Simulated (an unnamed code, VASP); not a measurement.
# What r²SCAN cost for PtAu2Sb2

The system is a crystal of composition PtAu2Sb2. A relaxation of cell and atoms at the r²SCAN+rVV10 level (5 atoms, 10×10×10 k mesh) needed 3.8 min in the unnamed code, on 2 threads of an Intel Xeon 6975P-C (Granite Rapids).

Starting cell: 5 atoms, space group Immm, edges of 9.523 Å, angles of 156°, 161.5° and 30.5°, 22.33 Å³ per atom. Relaxation of cell and atoms, run with the unnamed code. Further output: fields on a grid. Settings: plane waves to 500 eV with PAW; a 10×10×10 k mesh; no spin polarisation. r²SCAN+rVV10 took 3.8 min on 2 threads of an Intel Xeon 6975P-C (Granite Rapids). Result: relaxed volume 22.48 Å³/atom, no gap.

The cell is the same as at the start above. Single point with forces and stress, computed with VASP 6.6.1. Settings: plane waves to 500 eV with PAW (Au, Pt, Sb); a 6×6×6 k mesh; no spin polarisation; PBEsol with 1 MPI rank on an AMD EPYC (Zen 5). Result: no gap, pressure −0.2 GPa, largest force 0.008 eV/Å.

The r²SCAN+rVV10 run was launched with `dft run input.yaml --threads 2 --pin off --max-ram 2211MiB --backend cpu --events-out ev --progress --plain --runs-dir out`.

Times are wall-clock times, each measured once on a host shared with other jobs, which makes it rough. The times of the unnamed code are those of a development build of December 2026. Results belong to these settings; their convergence is not shown here.
